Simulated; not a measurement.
# Ti24CH4O49 at 3 levels of theory: results, times and hardware

The system is a slab of composition Ti24CH4O49. A run at the HSE06-D3(BJ) level (78 atoms, 3×2×1 k mesh) needed 53 s, on one NVIDIA H100 GPU and 4 threads of an AMD EPYC 7R13 (Zen 3). Every run below took under a minute.

Cell: 78 atoms, edges of 6.497, 8.877 and 27.775 Å, angles of 90°. Single points, computed with an electronic-structure code. Settings: a 3×2×1 k mesh; no spin polarisation. Each run used one NVIDIA H100 GPU and 4 threads of an AMD EPYC 7R13 (Zen 3).

| Method | Basis | Gap (eV) | Largest force (eV/Å) | Wall time | Notes |
| --- | --- | --- | --- | --- | --- |
| PBE | PAW, 420 eV | 1.68 | 3.690 | 8.9 s | also forces |
| r²SCAN | PAW, 500 eV | 1.96 | 3.882 | 10 s | also forces |
| HSE06-D3(BJ) | PAW, 420 eV | 3.02 | – | 53 s |  |

No ratio to PBE is drawn for r²SCAN or HSE06-D3(BJ), since the runs differ in settings. The gap is 1.34 eV wider with HSE06-D3(BJ) than with PBE. The forces show that the atoms are well away from equilibrium.

Times are wall-clock times, each measured once on a host shared with other jobs, which makes it rough. Other jobs may have used the GPU too. The times of the program are those of a development build of December 2026. Gaps lie between the cell's highest filled and lowest empty level on the k mesh. Results belong to these settings; their convergence is not shown here.
